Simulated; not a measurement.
CBClF2: results and run times by method

CBClF2 (SMILES F[B-](F)=[C+]Cl) has 5 atoms, and is taken here as neutral and with spin multiplicity 1. A run at the CCSD(T)/def2-TZVP level (161 basis functions) finished in 14 s, on 2 threads of an Intel Xeon 6975P-C (Granite Rapids). Every run below took under a minute.

Neighbour distances: C–Cl 1.68 Å, B–F 1.32 Å, B–C 1.54 Å. Single points, computed with an electronic-structure code. Each one ran with 2 threads of an Intel Xeon 6975P-C (Granite Rapids).

Method   Basis                       Energy (hartree)  Correlation energy (hartree)  HOMO–LUMO gap (eV)  Dipole (D)  Wall time  Notes
PBE0     def2-TZVPD (200 functions)  −722.54094        –                             3.22                1.44        2.3 s      also forces
CCSD(T)  def2-TZVP (161 functions)   −722.02636        −0.96116                      –                   –           14 s       9 frozen orbitals

No ratio is drawn from the two times, since the runs differ in settings.

Another geometry was used too. Neighbour distances: C–Cl 1.60 Å, B–F 1.33 Å, B–C 1.48 Å. Single point, computed with an electronic-structure code. Settings: def2-SVP (74 functions); no search from other starts. r²SCAN-D4 took 0.52 s on 2 threads of an Intel Xeon 6975P-C (Granite Rapids). Result: energy −722.32638 hartree, HOMO–LUMO gap 0.86 eV.

The CCSD(T)/def2-TZVP run was launched with:
    dft run input.yaml --threads 2 --pin off --max-ram 4350MiB --events-out events.jsonl --progress --plain --runs-dir runs

Each time is the wall time of a single run on a host shared with other jobs, which makes it rough. The program was a development build of December 2026, and later builds may differ in speed. Unless noted, its times include a search for a lower state from other starts. The results hold for the settings shown, and need not be converged.
